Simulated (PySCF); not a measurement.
How long does CCSD(T) take for SiHSBr3?

SiHSBr3 has 6 atoms, and is taken here as neutral and with spin multiplicity 1. A run at the CCSD(T)/def2-TZVPP level (242 basis functions) finished in 6.9 min in PySCF, on 2 threads of an Intel Xeon 6975P-C (Granite Rapids). Every run below took under ten minutes.

Neighbour distances: Si–Br 2.20 Å, Si–S 2.11 Å, S–H 1.35 Å. Single points, computed with PySCF 2.14.0. Settings: def2-TZVPP (242 functions); density fitting. Each one ran with 2 threads of an Intel Xeon 6975P-C (Granite Rapids).

Method     Energy (hartree)  Correlation energy (hartree)  HOMO–LUMO gap (eV)  Dipole (D)  Wall time  Notes
PBE-D4     −8409.49331       –                             4.57                0.95        15 s
SVWN5      −8397.82335       –                             4.46                1.02        12 s
r²SCAN-D4  −8410.86910       –                             5.16                1.01        22 s
B3LYP-D4   −8411.09052       –                             6.20                0.99        13 s
PBE0-D4    −8409.82057       –                             6.71                1.01        12 s
ωB97M-V    −8410.49586       –                             10.83               1.02        52 s
PBE-QIDH   −8408.59245       –                             –                   –           13 s       52 frozen orbitals
MP2        −8405.27359       −0.77287                      –                   –           5.4 s      52 frozen orbitals
CCSD(T)    −8405.36858       −0.86786                      –                   –           6.9 min    52 frozen orbitals

On like hardware and at like settings, PBE-QIDH took about 0.84 times as long as PBE-D4, MP2 about 0.35 times and CCSD(T) about 27 times. A ratio under one can come from fewer iterations or a quieter host. MP2 gives 89 % of the correlation energy of CCSD(T).

The CCSD(T) run was launched with:
    python input.py

Times are wall-clock times, each measured once on a host shared with other jobs, which makes it rough. The results hold for the settings shown, and need not be converged.
